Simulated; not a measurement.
# Hg4S5: results and run times by method

Hg4S5 has 9 atoms, and is taken here as neutral and with spin multiplicity 1. A run at the RPA@PBE/def2-SVP level (218 basis functions) took 18 s, on 4 threads of an Arm Neoverse V2, building on an earlier run. Every run below took under a minute.

Neighbour distances: Hg–Hg 3.24 to 3.30 Å, Hg–S 2.54 to 2.73 Å, S–S 2.07 Å. Single points, computed with an electronic-structure code. Settings: no search from other starts; core potential; started from an earlier run. Each run used 4 threads of an Arm Neoverse V2.

| Method | Basis | Energy (hartree) | Correlation energy (hartree) | HOMO–LUMO gap (eV) | Wall time | Notes |
| --- | --- | --- | --- | --- | --- | --- |
| PBE-D4 | def2-SVP (218 functions) | −2603.70022 | – | 0.87 | 6.0 s |  |
| r²SCAN-D4 | def2-TZVP (357 functions) | −2605.24335 | – | 1.12 | 36 s |  |
| HF | def2-TZVP (357 functions) | −2597.83274 | – | 7.32 | 17 s |  |
| HSE06-D4 | def2-TZVP (357 functions) | −2604.36392 | – | 1.70 | 27 s |  |
| PBE0-D4 | def2-SVP (218 functions) | −2603.67304 | – | 2.35 | 12 s |  |
| MP2 | def2-SVP (218 functions) | −2599.24344 | −2.13685 | – | 12 s | 25 frozen orbitals |
| RPA@PBE | def2-SVP (218 functions) | −2599.92722 | −3.01981 | – | 18 s | 25 frozen orbitals |

No ratio to PBE-D4/def2-SVP is drawn for the higher levels, because of different settings or a start from an earlier run.

The RPA@PBE/def2-SVP run was launched with `dft run in.yaml --threads 4 --pin off --events-out ev --progress --plain --max-ram 4787MiB`.

Each time is the wall time of a single run on a shared host, where other jobs can slow it. The program was a development build of December 2026, and later builds may differ in speed. Results belong to these settings; their convergence is not shown here.
